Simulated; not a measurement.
# Timings for Mg2H2F2: PBE, CCSD(T) and more

Mg2H2F2 has 6 atoms, and is taken here as neutral and with spin multiplicity 1. A run at the CCSD(T)/def2-TZVPP level (154 basis functions) finished in 30 s, on 4 threads of an Intel Xeon Platinum 8259CL (Cascade Lake), building on an earlier run. Every run below took under a minute.

Neighbour distances: Mg–Mg 2.89 Å, Mg–F 1.91 Å, Mg–H 1.69 Å. Single points, run with an electronic-structure code. Settings: no search from other starts; started from an earlier run. Each run used 4 threads of an Intel Xeon Platinum 8259CL (Cascade Lake).

| Method | Basis | Energy (hartree) | Correlation energy (hartree) | HOMO–LUMO gap (eV) | Wall time | Notes |
| --- | --- | --- | --- | --- | --- | --- |
| BLYP-D4 | def2-TZVP (138 functions) | −601.31743 | – | 4.77 | 1.4 s |  |
| PBE-D4 | def2-TZVP (138 functions) | −600.86802 | – | 4.83 | 1.4 s |  |
| r²SCAN-D4 | def2-TZVP (138 functions) | −601.18153 | – | 5.56 | 1.8 s |  |
| HF | def2-TZVP (138 functions) | −599.53289 | – | 11.86 | 0.80 s |  |
| B3LYP-D4 | def2-TZVP (138 functions) | −601.37065 | – | 6.29 | 1.4 s |  |
| r²SCAN0-D4 | def2-TZVP (138 functions) | −601.14300 | – | 7.20 | 2.7 s |  |
| ωB97X-V | def2-TZVP (138 functions) | −601.17822 | – | 10.86 | 4.0 s |  |
| B2PLYP | def2-TZVP (138 functions) | −601.08022 | – | – | 2.9 s | 4 frozen orbitals |
| MP2 | def2-TZVP (138 functions) | −600.45224 | −0.91935 | – | 1.2 s | 4 frozen orbitals |
| RPA@PBE | def2-TZVP (138 functions) | −600.89107 | −1.40020 | – | 2.2 s | 4 frozen orbitals |
| CCSD(T) | def2-TZVPP (154 functions) | −600.50197 | −0.96849 | – | 30 s | 4 frozen orbitals |

No ratio to PBE-D4/def2-TZVP is drawn for the higher levels, because of different settings or a start from an earlier run.

The CCSD(T)/def2-TZVPP run was launched with `dft run in.yaml --threads 4 --pin off --events-out ev --progress --plain --max-ram 3916MiB`.

Times are wall-clock times, each measured once on a host shared with other jobs, which makes it rough. The times of the program are those of a development build of December 2026. The results hold for the settings shown, and need not be converged.
